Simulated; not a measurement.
# Ga2N2 at 11 levels of theory: results, times and hardware

Ga2N2 has 4 atoms, and is taken here as neutral and with spin multiplicity 5, which need not be its ground state. A run at the RPA@PBE/def2-TZVP level (158 basis functions) needed 6.5 s, on 2 threads of an Arm Neoverse V1, building on an earlier run. Every run below took under a minute.

Neighbour distances: Ga–Ga 2.35 Å, Ga–N 2.08 Å, N–N 1.14 Å. Single points, run with an electronic-structure code. Settings: unrestricted; no search from other starts; started from an earlier run. Hardware for each run: 2 threads of an Arm Neoverse V1.

| Method | Basis | Energy (hartree) | Correlation energy (hartree) | Wall time | Notes |
| --- | --- | --- | --- | --- | --- |
| BLYP-D4 | def2-TZVP (158 functions) | −3959.27711 | – | 4.0 s |  |
| PBE-D4 | def2-TZVP (158 functions) | −3958.44717 | – | 3.8 s |  |
| B97M-V | def2-TZVP (158 functions) | −3958.36523 | – | 16 s |  |
| r²SCAN-D4 | def2-TZVP (158 functions) | −3959.06506 | – | 9.5 s |  |
| HF | STO-3G (46 functions) | −3909.44413 | – | 3.1 s |  |
| B3LYP-D4 | def2-TZVP (158 functions) | −3959.23256 | – | 8.0 s |  |
| HSE06-D4 | def2-TZVP (158 functions) | −3958.50270 | – | 7.5 s |  |
| PBE0-D4 | def2-TZVP (158 functions) | −3958.50724 | – | 7.5 s |  |
| B2PLYP | def2-TZVP (158 functions) | −3958.32366 | – | 11 s | 20 frozen orbitals |
| MP2 | def2-TZVP (158 functions) | −3956.09189 | −0.73028 | 6.5 s | 20 frozen orbitals |
| RPA@PBE | def2-TZVP (158 functions) | −3956.44256 | −1.17351 | 6.5 s | 20 frozen orbitals |

No ratio to PBE-D4/def2-TZVP is drawn for the higher levels, because of a start from an earlier run. ⟨S²⟩ of the unrestricted determinant reaches 6.44, against 6.00 for a pure spin state.

The RPA@PBE/def2-TZVP run was launched with `dft run in.yaml --threads 2 --pin off --events-out ev --progress --plain --max-ram 4352MiB`.

Times are wall-clock times, each measured once on a shared host, where other jobs can slow it. The program was a development build of December 2026, and later builds may differ in speed. Results belong to these settings; their convergence is not shown here.
